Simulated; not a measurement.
# What LDA and CCSD(T) cost for C2H6BNOS

C2H6BNOS (SMILES BNC1OC1S) has 12 atoms, and is taken here as neutral and with spin multiplicity 1. A run at the CCSD(T)/def2-TZVPP level (281 basis functions) needed 4.5 min, on 4 threads of an Arm Neoverse V2.

Neighbour distances include: C–S 1.78 Å, C–O 1.41 to 1.42 Å, C–N 1.41 Å, B–N 1.39 Å. Single points, computed with an electronic-structure code. Hardware for each run: 4 threads of an Arm Neoverse V2.

| Method | Basis | Energy (hartree) | Correlation energy (hartree) | HOMO–LUMO gap (eV) | Dipole (D) | Wall time | Notes |
| --- | --- | --- | --- | --- | --- | --- | --- |
| LDA | def2-TZVPP (281 functions) | −629.57020 | – | 5.04 | – | 1.4 s |  |
| BLYP-D4 | def2-TZVPP (281 functions) | −632.86946 | – | 5.11 | – | 3.1 s |  |
| B97M-V | def2-TZVPP (281 functions) | −632.81093 | – | 5.74 | – | 12 s |  |
| r²SCAN-D4 | def2-TZVPP (281 functions) | −632.77507 | – | 5.76 | 1.63 | 6.5 s | also forces |
| HSE06-D4 | def2-TZVPP (281 functions) | −632.50786 | – | 6.59 | – | 4.0 s |  |
| PBE0-D4 | def2-TZVPP (281 functions) | −632.52834 | – | 7.37 | – | 3.5 s |  |
| r²SCANh-D4 | def2-TZVPP (281 functions) | −632.76118 | – | 6.57 | – | 6.0 s |  |
| PBE-QIDH | def2-TZVPP (281 functions) | −632.39792 | – | – | – | 8.0 s | 10 frozen orbitals |
| MP2 | def2-QZVPP (535 functions) | −631.98994 | −1.12570 | – | – | 34 s | 10 frozen orbitals |
| RPA@PBE | def2-TZVPP (281 functions) | −632.47318 | −1.69982 | – | – | 7.5 s | 10 frozen orbitals |
| CCSD(T) | def2-TZVPP (281 functions) | −631.98228 | −1.14014 | – | – | 4.5 min | 10 frozen orbitals |

On like hardware and at like settings, PBE-QIDH/def2-TZVPP took about 5.5 times as long as LDA/def2-TZVPP, RPA@PBE/def2-TZVPP about 5.2 times and CCSD(T)/def2-TZVPP about 190 times. No ratio to LDA/def2-TZVPP is drawn for r²SCAN-D4/def2-TZVPP or MP2/def2-QZVPP, since the runs differ in settings.

The CCSD(T)/def2-TZVPP run was launched with `dft run in.yaml --threads 4 --pin off --events-out ev --progress --plain --max-ram 10444MiB`.

Times are wall-clock times, each measured once on a shared host, where other jobs can slow it. The program was a development build of December 2026, and later builds may differ in speed. Unless noted, its times include a search for a lower state from other starts. The results hold for the settings shown, and need not be converged.
